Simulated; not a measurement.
# How long does CCSD(T) take for C4H4BrClF2?

C4H4BrClF2 (SMILES FC(F)=C(Br)CCCl) has 12 atoms, and is taken here as neutral and with spin multiplicity 1. A run at the CCSD(T)/def2-SVP level (154 basis functions) finished in 76 s, on 4 threads of an Arm Neoverse V1. Every run below took under five minutes.

Neighbour distances include: C–Br 1.88 Å, C–Cl 1.78 Å, C–F 1.30 to 1.31 Å, C–C 1.33 to 1.52 Å. Single points, computed with an electronic-structure code. Hardware for each run: 4 threads of an Arm Neoverse V1.

| Method | Basis | Energy (hartree) | Correlation energy (hartree) | Wall time | Notes |
| --- | --- | --- | --- | --- | --- |
| MP2 | def2-TZVPP (332 functions) | −3386.32712 | −1.61080 | 14 s | 20 frozen orbitals |
| CCSD(T) | def2-SVP (154 functions) | −3385.16971 | −1.35117 | 76 s | 20 frozen orbitals |

No cost ratio is given, since the runs differ in settings.

Another geometry was used too. Neighbour distances include: C–Br 1.90 Å, C–Cl 1.78 Å, C–F 1.32 to 1.33 Å, C–C 1.33 to 1.53 Å. Single point, run with an electronic-structure code. Settings: def2-SVP (154 functions); no search from other starts. r²SCAN-D4 took 2.8 s on 4 threads of an Arm Neoverse V1. Result: energy −3387.91180 hartree.

The CCSD(T)/def2-SVP run was launched with `dft run input.yaml --threads 4 --pin off --max-ram 7830MiB --events-out events.jsonl --progress --plain --runs-dir runs`.

Each time is the wall time of a single run on a host shared with other jobs, which makes it rough. The program was a development build of December 2026, and later builds may differ in speed. Unless noted, its times include a search for a lower state from other starts. The results hold for the settings shown, and need not be converged.
